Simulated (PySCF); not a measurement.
C4H12N2OSi: results and run times by method

C4H12N2OSi (SMILES CC(=O)N[SiH2]N(C)C) has 20 atoms, and is taken here as neutral and with spin multiplicity 1. An NMR calculation at the PBE0/pcSseg-1 level (203 basis functions) took 80 s in PySCF, on 1 thread of an Arm Neoverse N1.

Neighbour distances include: Si–N 1.73 to 1.78 Å, C–O 1.22 Å, C–N 1.36 to 1.44 Å, C–C 1.51 Å. NMR calculations, run with PySCF 2.14.0 (with in-house routines). Settings: pcSseg-1 (203 functions); density fitting. Hardware for each run: 1 thread of an Arm Neoverse N1.

Method  Mean C shielding (ppm)  Mean H shielding (ppm)  HOMO–LUMO gap (eV)  Wall time  Notes
KT2     115.6                   28.20                   4.77                78 s
PBE0    114.2                   28.37                   7.02                80 s       also field gradients and fields on a grid

No ratio is drawn from the two times, since the runs differ in settings.

Each time is the wall time of a single run on a host shared with other jobs, which makes it rough. Results belong to these settings; their convergence is not shown here.
